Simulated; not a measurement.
# Timings for WSi4: PBE, B3LYP and more

WSi4 has 5 atoms, and is taken here as neutral and with spin multiplicity 3, which need not be its ground state. A run at the B3LYP-D4/def2-TZVP level (188 basis functions) took 12 s, on 4 threads of an Arm Neoverse V2, building on an earlier run. Every run below took under a minute.

Neighbour distances: W–Si 2.39 to 2.80 Å, Si–Si 2.30 to 2.73 Å. Single points, run with an electronic-structure code. Settings: def2-TZVP (188 functions); unrestricted; no search from other starts; core potential; started from an earlier run. Each run used 4 threads of an Arm Neoverse V2.

| Method | Energy (hartree) | Wall time |
| --- | --- | --- |
| PBE-D4 | −1224.48661 | 5.5 s |
| r²SCAN-D4 | −1224.92732 | 34 s |
| B3LYP-D4 | −1225.08341 | 12 s |
| PBE0-D4 | −1224.50818 | 13 s |
| r²SCAN0-D4 | −1224.83741 | 41 s |

No ratio to PBE-D4 is drawn for the higher levels, because of a start from an earlier run.

The B3LYP-D4 run was launched with `dft run in.yaml --threads 4 --pin off --events-out ev --progress --plain --max-ram 4787MiB`.

Times are wall-clock times, each measured once on a host shared with other jobs, which makes it rough. The times of the program are those of a development build of December 2026. The results hold for the settings shown, and need not be converged.
